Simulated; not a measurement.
# How long does B2PLYP take for C3H9CeS3?

C3H9CeS3 has 16 atoms, and is taken here with a charge of +1 and with spin multiplicity 1. A run at the B2PLYP/def2-TZVP level (351 basis functions) finished in 31 s, on 4 threads of an Arm Neoverse V2, building on an earlier run.

Neighbour distances include: Ce–S 2.63 to 2.65 Å, Ce–C 2.99 to 3.21 Å, C–S 1.83 to 1.84 Å, Ce–H 2.50 to 2.78 Å. Single points, run with an electronic-structure code. Settings: def2-TZVP (351 functions); no search from other starts; core potential. Each run used 4 threads of an Arm Neoverse V2.

| Method | Energy (hartree) | HOMO–LUMO gap (eV) | Wall time | Notes |
| --- | --- | --- | --- | --- |
| PBE-D4 | −1788.64345 | 0.85 | 11 s | started from an earlier run |
| PBE0-D4 | −1788.69716 | 2.72 | 25 s |  |
| B2PLYP | −1788.60811 | – | 31 s | 22 frozen orbitals; started from an earlier run |

No ratio to PBE-D4 is drawn for PBE0-D4 or B2PLYP, because of different settings or a start from an earlier run.

The B2PLYP run was launched with `dft run in.yaml --threads 4 --pin off --events-out ev --progress --plain --max-ram 6963MiB`.

Times are wall-clock times, each measured once on a host shared with other jobs, which makes it rough. The program was a development build of December 2026, and later builds may differ in speed. The results hold for the settings shown, and need not be converged.
